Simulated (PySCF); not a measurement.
# VSF3: results and run times by method

The system is VSF3 in a periodic box. A run at the G₀W₀@PBE0 level (5 atoms, 1×1×1 k mesh) finished in 2.3 min in PySCF, on 2 threads of an Intel Xeon at 2.5 GHz (Skylake/Cascade Lake), building on an earlier run. Every run below took under five minutes.

Cell: 5 atoms, edges of 12.000 Å, angles of 90°. Single points, computed with PySCF 2.14.0. Settings: Gaussian basis 6-31g* (all-electron); a 1×1×1 k mesh; no spin polarisation; integrals read from an earlier run. Hardware for each run: 2 threads of an Intel Xeon at 2.5 GHz (Skylake/Cascade Lake).

| Method | Gap (eV) | Correlation energy (eV/atom) | Wall time | Notes |
| --- | --- | --- | --- | --- |
| RPA@PBE | – | −8.665 | 2.2 min | 13 frozen bands; time includes a second solve with a finite-size correction |
| G₀W₀@PBE0 | 8.91 | – | 2.3 min | 13 frozen bands |

No ratio is drawn from the two times, because of a start from an earlier run. The 8.91 eV of G₀W₀@PBE0 is a quasiparticle gap; its starting point has 4.94 eV.

The G₀W₀@PBE0 run was launched with `OMP_NUM_THREADS=2 python -u run.py > log`.

Times are wall-clock times, each measured once on a host shared with other jobs, which makes it rough. Gaps lie between the cell's highest filled and lowest empty level on the k mesh. Results belong to these settings; their convergence is not shown here.
